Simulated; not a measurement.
# How long does r²SCAN take for MgV4MnO12?

The system is a periodic cell of composition MgV4MnO12. A run at the r²SCAN level (18 atoms, 5×4×3 k mesh) needed 15 min, on 2 threads of an Intel Xeon at 2.5 GHz (Skylake/Cascade Lake).

Cell: 18 atoms, space group P1, edges of 4.967, 5.300 and 7.732 Å, angles of 96.3°, 90.8° and 90.2°, 11.24 Å³ per atom. Single points with forces, stress, populations and field gradients, computed with an electronic-structure code. Settings: a 5×4×3 k mesh; spin-polarised. Hardware for each run: 2 threads of an Intel Xeon at 2.5 GHz (Skylake/Cascade Lake).

| Method | Basis | Gap (eV) | Pressure (GPa) | Largest force (eV/Å) | Net moment (μB) | Wall time |
| --- | --- | --- | --- | --- | --- | --- |
| PBE | PAW, 420 eV | 0.27 | −6.0 | 1.530 | 5.00 | 7.6 min |
| r²SCAN | PAW, 500 eV | 0.59 | −11.3 | 1.636 | 5.00 | 15 min |

No ratio is drawn from the two times, since the runs differ in settings. The forces show that the atoms are well away from equilibrium.

The r²SCAN run was launched with `dft run input.yaml --threads 2 --pin off --max-ram 5120MiB --backend cpu --events-out ev --progress --plain --runs-dir out`.

Times are wall-clock times, each measured once on a shared host, where other jobs can slow it. The program was a development build of December 2026, and later builds may differ in speed. With spin, its times can include a search for a lower state. Gaps are read on the k mesh, which can miss the band edges. Results belong to these settings; their convergence is not shown here.
